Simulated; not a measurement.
# Al15H2O24 at 3 levels of theory: results, times and hardware

The system is a supercell of composition Al15H2O24 with a charge of −1 per cell. A run at the HSE06 level (41 atoms, 1×1×1 shifted k mesh) finished in 15 s, on 8 threads of an Arm Neoverse V2, building on an earlier run.

Cell: 41 atoms, edges of 5.181, 10.361 and 10.361 Å, angles of 55.3°, 8.54 Å³ per atom. Single points with forces, run with an electronic-structure code. Settings: a 1×1×1 shifted k mesh; no spin polarisation. Each one ran with 8 threads of an Arm Neoverse V2.

| Method | Basis | Gap (eV) | Largest force (eV/Å) | Wall time | Notes |
| --- | --- | --- | --- | --- | --- |
| PBE | PAW (an earlier set), 550 eV | 6.09 | 0.027 | 2.4 s |  |
| r²SCAN | PAW (an earlier set), 500 eV | 6.93 | 0.438 | 3.2 s |  |
| HSE06 | PAW (an earlier set), 420 eV | 8.06 | 0.590 | 15 s | started from an earlier run; also populations and analysis of states |

No ratio to PBE is drawn for r²SCAN or HSE06, since the runs differ in settings.

The HSE06 run was launched with `dft run input.yaml --threads 8 --pin off --max-ram 18841MiB --backend cpu --events-out ev --progress --plain --runs-dir out`.

Each time is the wall time of a single run on a host shared with other jobs, which makes it rough. The program was a development build of December 2026, and later builds may differ in speed. Gaps lie between the cell's highest filled and lowest empty level on the k mesh. The 1×1×1 mesh is coarse, and a denser one would cost more. Results belong to these settings; their convergence is not shown here.
